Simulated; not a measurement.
# The cost of calculations on CH6AlClSi2

CH6AlClSi2 has 11 atoms, and is taken here as neutral and with spin multiplicity 1. A run at the r²SCAN-D4/def2-SVP level (116 basis functions) needed 3.3 s, on 2 threads of an Arm Neoverse V1.

Neighbour distances include: Al–Cl 2.03 Å, Al–Si 2.45 Å, Si–C 1.89 to 1.90 Å, Al–C 2.07 Å. Single points, run with an electronic-structure code. Each one ran with 2 threads of an Arm Neoverse V1.
- r²SCAN-D4 (def2-SVP, 116 functions; no search from other starts): 3.3 s; energy −1322.76731 hartree
- HF (STO-3G, 47 functions): 0.24 s; energy −1305.71475 hartree

No cost ratio is given, since the runs differ in settings.

The r²SCAN-D4/def2-SVP run was launched with `dft run input.yaml --threads 2 --pin off --max-ram 4350MiB --events-out events.jsonl --progress --plain --runs-dir runs`.

Times are wall-clock times, each measured once on a shared host, where other jobs can slow it. The program was a development build of December 2026, and later builds may differ in speed. Unless noted, its times include a search for a lower state from other starts. The results hold for the settings shown, and need not be converged.
